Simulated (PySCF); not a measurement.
C6H6F3N at 3 levels of theory: results, times and hardware

C6H6F3N (SMILES FC(F)(F)Cc1ccc[nH]1) has 16 atoms, and is taken here as neutral and with spin multiplicity 1. An NMR calculation at the PBE0/pcSseg-1 level (200 basis functions) took 39 s in PySCF, on 1 thread of an Arm Neoverse V1. Every run below took under a minute.

Neighbour distances include: C–F 1.34 to 1.35 Å, C–N 1.36 Å, C–C 1.37 to 1.52 Å, N–H 1.01 Å. NMR calculations, computed with PySCF 2.14.0 (with in-house routines). Settings: density fitting.

Method   Basis                     Mean C shielding (ppm)  Mean H shielding (ppm)  HOMO–LUMO gap (eV)  Wall time  Hardware                   Notes
KT2      pcSseg-0 (102 functions)  85.6                    27.54                   5.28                10 s       1 thread, Arm Neoverse V1  continuum solvent, benzene
PBE0     pcSseg-1 (200 functions)  79.0                    26.01                   6.98                39 s       1 thread, Arm Neoverse V1  also field gradients and fields on a grid
ωB97X-D  pcSseg-1 (200 functions)  78.2                    26.13                   10.56               54 s       1 thread, Arm Neoverse V2  also field gradients and fields on a grid

No ratio to KT2/pcSseg-0 is drawn for PBE0/pcSseg-1 or ωB97X-D/pcSseg-1, since the runs differ in hardware or settings.

Times are wall-clock times, each measured once on a shared host, where other jobs can slow it. Results belong to these settings; their convergence is not shown here.
